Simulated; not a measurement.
# CH2FOTe: results and run times by method

CH2FOTe (SMILES F.[O-]C#[TeH+2]) has 6 atoms, and is taken here with a charge of +1 and with spin multiplicity 1. A run at the r²SCAN-D4/def2-SVP level (78 basis functions) needed 4.8 s, on 1 thread of an Intel Xeon at 2.5 GHz (Skylake/Cascade Lake).

Neighbour distances: C–Te 1.99 Å, C–O 1.12 Å, Te–H 1.63 Å, F–H 0.95 Å. No bond of normal length joins CHOTe and HF, which come within 2.46 Å. Single points, run with an electronic-structure code. Each one ran with 1 thread of an Intel Xeon at 2.5 GHz (Skylake/Cascade Lake).

| Method | Basis | Energy (hartree) | Wall time | Notes |
| --- | --- | --- | --- | --- |
| r²SCAN-D4 | def2-SVP (78 functions) | −481.89225 | 4.8 s | no search from other starts; core potential |
| HF | STO-3G (44 functions) | −6757.29487 | 1.7 s |  |

No cost ratio is given, since the runs differ in settings.

The r²SCAN-D4/def2-SVP run was launched with `dft run input.yaml --threads 1 --pin off --max-ram 2610MiB --events-out events.jsonl --progress --plain --runs-dir runs`.

Each time is the wall time of a single run on a shared host, where other jobs can slow it. The times of the program are those of a development build of December 2026. Unless noted, its times include a search for a lower state from other starts. Results belong to these settings; their convergence is not shown here.
